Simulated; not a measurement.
# What PBE and CCSD(T) cost for C3H7NOSi

C3H7NOSi (SMILES C=C1O[Si]1(C)N) has 13 atoms, and is taken here as neutral and with spin multiplicity 1. A run at the CCSD(T)/def2-TZVPP level (295 basis functions) finished in 20 min, on 4 threads of an Arm Neoverse V1.

Neighbour distances include: Si–O 1.68 Å, Si–N 1.69 Å, Si–C 1.78 to 1.85 Å, C–O 1.42 Å. Single points, computed with an electronic-structure code. Hardware for each run: 4 threads of an Arm Neoverse V1.

| Method | Basis | Energy (hartree) | Correlation energy (hartree) | HOMO–LUMO gap (eV) | Dipole (D) | Wall time | Notes |
| --- | --- | --- | --- | --- | --- | --- | --- |
| PBE-D4 | def2-TZVPP (295 functions) | −537.69024 | – | 4.73 | 3.45 | 3.9 s | also forces |
| r²SCAN-D4 | def2-TZVPP (295 functions) | −537.97319 | – | 5.19 | 3.50 | 6.5 s | also forces |
| PBE0-D4 | def2-TZVPP (295 functions) | −537.73041 | – | 6.84 | – | 4.1 s |  |
| ωB97M-V | def2-TZVPP (295 functions) | −538.01598 | – | 10.61 | 3.58 | 15 s | also forces |
| ωB97X-V | def2-TZVPP (295 functions) | −538.00797 | – | 11.14 | – | 11 s |  |
| B2PLYP | def2-TZVPP (295 functions) | −537.81349 | – | – | – | 8.5 s | 10 frozen orbitals |
| MP2 | def2-QZVPP (565 functions) | −537.20153 | −1.12926 | – | – | 41 s | 10 frozen orbitals |
| CCSD(T) | def2-TZVPP (295 functions) | −537.19035 | −1.13919 | – | – | 20 min | 10 frozen orbitals |

With matching settings and hardware, r²SCAN-D4/def2-TZVPP took about 1.7 times as long as PBE-D4/def2-TZVPP, and ωB97M-V/def2-TZVPP about 3.9 times. No ratio to PBE-D4/def2-TZVPP is drawn for the other higher levels, since the runs differ in settings.

The CCSD(T)/def2-TZVPP run was launched with `dft run in.yaml --threads 4 --pin off --events-out ev --progress --plain --max-ram 10444MiB`.

Each time is the wall time of a single run on a host shared with other jobs, which makes it rough. The times of the program are those of a development build of December 2026. Unless noted, its times include a search for a lower state from other starts. The results hold for the settings shown, and need not be converged.
